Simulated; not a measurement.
# The cost of calculations on C2H4BrClSi

C2H4BrClSi (SMILES ClC1(Br)C[SiH2]1) has 9 atoms, and is taken here as neutral and with spin multiplicity 1. A run at the CCSD(T)/def2-TZVPP level (250 basis functions) took 61 s, on 4 threads of an Intel Xeon 6975P-C (Granite Rapids).

Neighbour distances include: C–Br 1.93 Å, C–Cl 1.75 Å, Si–C 1.86 Å, C–C 1.53 Å. Single points, computed with an electronic-structure code. Each run used 4 threads of an Intel Xeon 6975P-C (Granite Rapids).

| Method | Basis | Energy (hartree) | Correlation energy (hartree) | HOMO–LUMO gap (eV) | Dipole (D) | Wall time | Notes |
| --- | --- | --- | --- | --- | --- | --- | --- |
| LDA | def2-TZVPP (250 functions) | −3395.54130 | – | 4.09 | – | 1.2 s |  |
| revPBE-D4 | def2-TZVPP (250 functions) | −3402.11054 | – | 4.16 | – | 1.7 s |  |
| B97M-V | def2-TZVPP (250 functions) | −3401.81697 | – | 4.63 | – | 6.5 s |  |
| r²SCAN-D4 | def2-TZVPP (250 functions) | −3402.35343 | – | 4.54 | 2.43 | 3.8 s | also forces |
| CAM-B3LYP-D4 | def2-TZVPP (250 functions) | −3402.57306 | – | 8.57 | – | 2.9 s |  |
| HSE06-D4 | def2-TZVPP (250 functions) | −3401.79827 | – | 5.43 | – | 3.5 s |  |
| PBE0-D4 | def2-TZVPP (250 functions) | −3401.81314 | – | 6.20 | – | 3.4 s |  |
| B2PLYP | def2-TZVPP (250 functions) | −3401.76066 | – | – | – | 4.0 s | 21 frozen orbitals |
| MP2 | def2-QZVPP (463 functions) | −3400.26720 | −1.29156 | – | – | 19 s | 21 frozen orbitals |
| RPA@PBE | def2-TZVPP (250 functions) | −3400.32377 | −1.48722 | – | – | 3.2 s | 21 frozen orbitals |
| CCSD(T) | def2-TZVPP (250 functions) | −3399.90947 | −1.00839 | – | – | 61 s | 21 frozen orbitals |

With matching settings and hardware, B2PLYP/def2-TZVPP took about 3.3 times as long as LDA/def2-TZVPP, RPA@PBE/def2-TZVPP about 2.7 times and CCSD(T)/def2-TZVPP about 51 times. No ratio to LDA/def2-TZVPP is drawn for r²SCAN-D4/def2-TZVPP or MP2/def2-QZVPP, since the runs differ in settings.

Each time is the wall time of a single run on a host shared with other jobs, which makes it rough. The program was a development build of December 2026, and later builds may differ in speed. Unless noted, its times include a search for a lower state from other starts. Results belong to these settings; their convergence is not shown here.
